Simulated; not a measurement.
The cost of calculations on LiGaH

LiGaH has 3 atoms, and is taken here as neutral and with spin multiplicity 4, which need not be its ground state. A run at the full CI/aug-cc-pVDZ level (68 basis functions) took 6.7 min, on 1 thread of an Arm Neoverse V2. Every run below took under ten minutes.

Neighbour distances: Li–Ga 2.35 Å, Ga–H 1.57 Å. The geometry need not be a minimum. Single points, computed with an electronic-structure code. Settings: aug-cc-pVDZ (68 functions). Each one ran with 1 thread of an Arm Neoverse V2.

Method          Energy (hartree)  Correlation energy (hartree)  Wall time  Notes
PBE             −1932.49082       –                             6.0 s      unrestricted
revPBE          −1932.67140       –                             6.0 s      unrestricted
r²SCAN          −1932.79625       –                             12 s       unrestricted
HF              −1931.15330       –                             1.1 s      unrestricted
B3LYP           −1932.86296       –                             7.5 s      unrestricted
PBE0            −1932.53715       –                             3.7 s      unrestricted
ωB97M-V         −1932.68523       –                             15 s       unrestricted
B2PLYP          −1932.36951       –                             3.9 s      15 frozen orbitals; unrestricted
MP2             −1931.19733       −0.04403                      1.5 s      15 frozen orbitals; unrestricted; no search from other starts
RPA@PBE         −1931.25389       −0.12766                      10 s       15 frozen orbitals; unrestricted
SC-NEVPT2(5,5)  −1931.19823       –                             2.3 s      frozen core; restricted open-shell
CCSD(T)         −1931.21548       −0.06218                      6.0 s      15 frozen orbitals; unrestricted
CCSDT(Q)        −1931.21617       −0.06287                      24 s       15 frozen orbitals; unrestricted
full CI         −1931.21547       –                             6.7 min    15 frozen orbitals; restricted open-shell

No ratio to PBE is drawn for the higher levels, because of different settings or searches for a lower state. CCSDT(Q) lies 0.69 millihartree below CCSD(T).

The full CI run was launched with:
    dft run in.yaml --threads 1 --pin off --events-out ev --progress --plain --max-ram 2393MiB

Each time is the wall time of a single run on a host shared with other jobs, which makes it rough. The times of the program are those of a development build of December 2026. Unless noted, its times include a search for a lower state from other starts. The results hold for the settings shown, and need not be converged.
